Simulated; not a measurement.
# What r²SCAN and PBE0 cost for CH6HfO3

CH6HfO3 has 11 atoms, and is taken here as neutral and with spin multiplicity 1. A geometry optimisation at the PBE0-D4/def2-TZVP level (200 basis functions) took 37 s, on 4 threads of an Intel Xeon Platinum 8488C (Sapphire Rapids). Every run below took under a minute.

Neighbour distances at the start include: Hf–O 1.88 Å, Hf–C 2.20 Å, Hf–H 2.41 Å, O–H 0.96 Å. Geometry optimisation, run with an electronic-structure code. Settings: def2-TZVP (200 functions); core potential. PBE0-D4 took 37 s on 4 threads of an Intel Xeon Platinum 8488C (Sapphire Rapids). Result: energy −315.43195 hartree, dipole 2.36 D.

Another geometry was used too. Neighbour distances include: Hf–O 1.88 Å, Hf–C 2.20 Å, Hf–H 2.41 to 2.42 Å, O–H 0.96 Å. Single point, computed with an electronic-structure code. Settings: def2-SVP (118 functions); no search from other starts; core potential. r²SCAN-D4 took 2.3 s on 2 threads of an Arm Neoverse V2. Result: energy −315.25611 hartree, HOMO–LUMO gap 5.66 eV.

The PBE0-D4/def2-TZVP run was launched with `dft run in.yaml --threads 4 --pin off --events-out ev --progress --plain --max-ram 10444MiB`.

Each time is the wall time of a single run on a shared host, where other jobs can slow it. The times of the program are those of a development build of December 2026. Unless noted, its times include a search for a lower state from other starts. Results belong to these settings; their convergence is not shown here.
